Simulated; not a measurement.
# AlSi2H5F2: results and run times by method

AlSi2H5F2 (SMILES [F][AlH2-][SiH+][SiH2]F) has 10 atoms, and is taken here as neutral and with spin multiplicity 1. A run at the r²SCAN-D4/def2-SVP level (107 basis functions) finished in 1.5 s, on 1 thread of an AMD EPYC 9R45 (Zen 5). Every run below took under ten seconds.

Neighbour distances include: Si–Si 2.34 Å, Al–Si 2.52 Å, Si–F 1.62 Å, Al–F 1.68 Å. Single points, computed with an electronic-structure code. Each run used 1 thread of an AMD EPYC 9R45 (Zen 5).
- r²SCAN-D4 (def2-SVP, 107 functions; no search from other starts): 1.5 s; energy −1023.55343 hartree, HOMO–LUMO gap 1.57 eV
- HF (STO-3G, 42 functions): 0.16 s; energy −1009.17443 hartree

No cost ratio is given, since the runs differ in settings.

The r²SCAN-D4/def2-SVP run was launched with `dft run input.yaml --threads 1 --pin off --max-ram 2610MiB --events-out events.jsonl --progress --plain --runs-dir runs`.

Times are wall-clock times, each measured once on a shared host, where other jobs can slow it. The program was a development build of December 2026, and later builds may differ in speed. Unless noted, its times include a search for a lower state from other starts. The results hold for the settings shown, and need not be converged.
